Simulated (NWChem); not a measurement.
# Timings for CH2BFN2: HF, B3LYP and more

CH2BFN2 (SMILES N#CB(N)F) has 7 atoms, and is taken here as neutral and with spin multiplicity 1. A run at the B3LYP/6-31G* level (79 basis functions) finished in 20 s in NWChem, on 1 thread of an Intel Xeon 6975P-C (Granite Rapids). Every run below took under a minute.

Neighbour distances include: B–F 1.33 Å, C–N 1.15 Å, B–N 1.38 Å, B–C 1.54 Å. Single points with forces, run with NWChem 7.3.0. Each run used 1 thread of an Intel Xeon 6975P-C (Granite Rapids).
- HF (3-21G, 49 functions): 1.9 s; energy −270.69666 hartree
- B3LYP (6-31G*, 79 functions; Cartesian functions): 20 s; energy −273.60482 hartree, HOMO–LUMO gap 7.61 eV, dipole 4.34 D
- TPSSh (6-31+G*, 94 functions): 20 s; energy −273.61538 hartree, HOMO–LUMO gap 6.78 eV, dipole 4.41 D

No ratio to HF/3-21G is drawn for B3LYP/6-31G* or TPSSh/6-31+G*, since the runs differ in settings.

The B3LYP/6-31G* run was launched with `python run.py`.

Each time is the wall time of a single run on a shared host, where other jobs can slow it. Results belong to these settings; their convergence is not shown here.
